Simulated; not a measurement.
# How long does PBE0-DH take for MoN2H3OCl?

MoN2H3OCl has 8 atoms, and is taken here with a charge of +1 and with spin multiplicity 2. A run at the PBE0-DH/def2-mTZVPP level (147 basis functions) needed 18 s, on 4 threads of an Arm Neoverse V2. Every run below took under a minute.

Neighbour distances include: Mo–Cl 2.25 Å, Mo–O 1.77 Å, Mo–N 1.71 to 1.80 Å, O–H 1.04 Å. The geometry need not be a minimum. Single point with forces, run with an electronic-structure code. Settings: def2-mTZVPP (147 functions); unrestricted; core potential. PBE0-DH (8 frozen orbitals) took 18 s on 4 threads of an Arm Neoverse V2. Result: energy −714.27817 hartree.

⟨S²⟩ of the unrestricted determinant reaches 0.94, against 0.75 for a pure spin state.

Another geometry was used too. Neighbour distances include: Mo–Cl 2.10 Å, Mo–O 1.73 Å, Mo–N 1.58 Å, Mo–H 2.30 Å. The geometry need not be a minimum. Single point with forces, computed with an electronic-structure code. Settings: STO-3G (54 functions); unrestricted. HF took 3.9 s on 4 threads of an Arm Neoverse V2. Result: energy −4573.39700 hartree.

⟨S²⟩ of the unrestricted determinant reaches 1.06, against 0.75 for a pure spin state.

The PBE0-DH/def2-mTZVPP run was launched with `dft run in.yaml --threads 4 --pin off --events-out ev --progress --plain --max-ram 10444MiB`.

Each time is the wall time of a single run on a shared host, where other jobs can slow it. The times of the program are those of a development build of December 2026. Unless noted, its times include a search for a lower state from other starts. The results hold for the settings shown, and need not be converged.
